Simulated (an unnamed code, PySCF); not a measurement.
# Timings for C3H9NOSi: PBE, PBE0 and more

C3H9NOSi (SMILES C=CO[SiH2]NC) has 15 atoms, and is taken here as neutral and with spin multiplicity 1. An NMR calculation at the PBE0/pcSseg-1 level (154 basis functions) took 14 s in PySCF, on 1 thread of an Arm Neoverse V2.

Neighbour distances include: Si–O 1.69 Å, Si–N 1.71 Å, C–O 1.35 Å, C–N 1.44 Å. NMR calculations, run with PySCF 2.14.0 (with in-house routines). Settings: density fitting. Each one ran with 1 thread of an Arm Neoverse V2.
- PBE (pcSseg-2, 349 functions): 68 s; mean C shielding 83.4 ppm, mean H shielding 27.25 ppm, HOMO–LUMO gap 4.96 eV
- PBE0 (pcSseg-1, 154 functions; continuum solvent, tetrahydrofuran): 14 s; mean C shielding 89.6 ppm, mean H shielding 27.40 ppm, HOMO–LUMO gap 7.37 eV

No ratio is drawn from the two times, since the runs differ in settings.

Another geometry was used too. Neighbour distances include: Si–O 1.63 Å, Si–N 1.72 Å, C–O 1.34 Å, C–N 1.44 Å. Single point, run with the unnamed code. Settings: def2-SVP (133 functions); no search from other starts. r²SCAN-D4 result: energy −538.77034 hartree.

The r²SCAN-D4/def2-SVP run was launched with `dft run input.yaml --threads 4 --pin off --max-ram 7830MiB --events-out events.jsonl --progress --plain --runs-dir runs`.

Times are wall-clock times, each measured once on a host shared with other jobs, which makes it rough. The unnamed code was a development build of December 2026. Results belong to these settings; their convergence is not shown here.
